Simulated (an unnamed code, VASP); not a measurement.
How long does HSE06 take for LaAlO3?

The system is a crystal of composition LaAlO3. A run at the HSE06 level (5 atoms, 6×6×6 k mesh) finished in 63 s in the unnamed code, on one NVIDIA H100 GPU and 2 threads of an AMD EPYC 7R13 (Zen 3).

Cell: 5 atoms, space group Pm-3m, edges of 3.816 Å, angles of 90°, 11.11 Å³ per atom. Single points with forces and stress, run with the unnamed code. Settings: no spin polarisation.

Method  Basis        k mesh  Gap (eV)  Pressure (GPa)  Wall time  Hardware                                                 Notes
LDA     PAW, 420 eV  7×7×7   3.48      −12.1           2.7 s      2 threads, Arm Neoverse V2                               also bands on a path and band characters
PBE     PAW, 420 eV  7×7×7   3.57      −0.5            3.0 s      2 threads, Arm Neoverse V2                               also bands on a path and band characters
r²SCAN  PAW, 500 eV  6×6×6   3.97      −4.6            5.5 s      2 threads, Intel Xeon at 2.5 GHz (Skylake/Cascade Lake)
HSE06   PAW, 420 eV  6×6×6   4.81      −6.3            63 s       1 × NVIDIA H100 + 2 threads, AMD EPYC 7R13 (Zen 3)       also bands on a path
PBE0    PAW, 420 eV  6×6×6   5.55      −6.1            61 s       1 × NVIDIA H100 + 2 threads, AMD EPYC 7R13 (Zen 3)       also bands on a path

No ratio to PBE is drawn for r²SCAN, HSE06 or PBE0, since the runs differ in hardware and settings.

The starting cell is the same as above. Relaxations of cell and atoms, run with VASP 6.6.1. Settings: plane waves to 600 eV with PAW (Al, La, O); an 8×8×8 k mesh; no spin polarisation. Each one ran with 1 MPI rank on an Intel Xeon Platinum 8488C (Sapphire Rapids).

Method  Relaxed volume (Å³/atom)  Gap (eV)
PBE     11.05                     3.49
r²SCAN  10.82                     4.02

The cell relaxes to 10.82 Å³ per atom with r²SCAN, against 11.05 with PBE.

The r²SCAN (VASP) run was launched with:
    mpirun -np 1 vasp_std > vasp.out

Each time is the wall time of a single run on a shared host, where other jobs can slow it. Other jobs may have used the GPU too. The unnamed code was a development build of December 2026, and later builds may differ in speed. Gaps are read on the k mesh, which can miss the band edges. Some runs may not have reached the lowest state. Results belong to these settings; their convergence is not shown here.
